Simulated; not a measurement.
# Timings for MgSnOBrF: HF and r²SCAN

MgSnOBrF (SMILES [O]=[Sn+][Mg-]([F])[Br]) has 5 atoms, and is taken here as neutral and with spin multiplicity 1. A run at the r²SCAN-D4/def2-SVP level (104 basis functions) finished in 1.9 s, on 2 threads of an Arm Neoverse V2.

Neighbour distances: Mg–Sn 2.90 Å, Sn–O 1.79 Å, Mg–Br 2.32 Å, Mg–F 1.73 Å. Single points, computed with an electronic-structure code. Hardware for each run: 2 threads of an Arm Neoverse V2.

| Method | Basis | Energy (hartree) | Wall time | Notes |
| --- | --- | --- | --- | --- |
| r²SCAN-D4 | def2-SVP (104 functions) | −3163.16054 | 1.9 s | no search from other starts; core potential |
| HF | STO-3G (64 functions) | −8876.98698 | 0.74 s |  |

No cost ratio is given, since the runs differ in settings.

The r²SCAN-D4/def2-SVP run was launched with `dft run input.yaml --threads 2 --pin off --max-ram 4350MiB --events-out events.jsonl --progress --plain --runs-dir runs`.

Each time is the wall time of a single run on a shared host, where other jobs can slow it. The times of the program are those of a development build of December 2026. Unless noted, its times include a search for a lower state from other starts. Results belong to these settings; their convergence is not shown here.
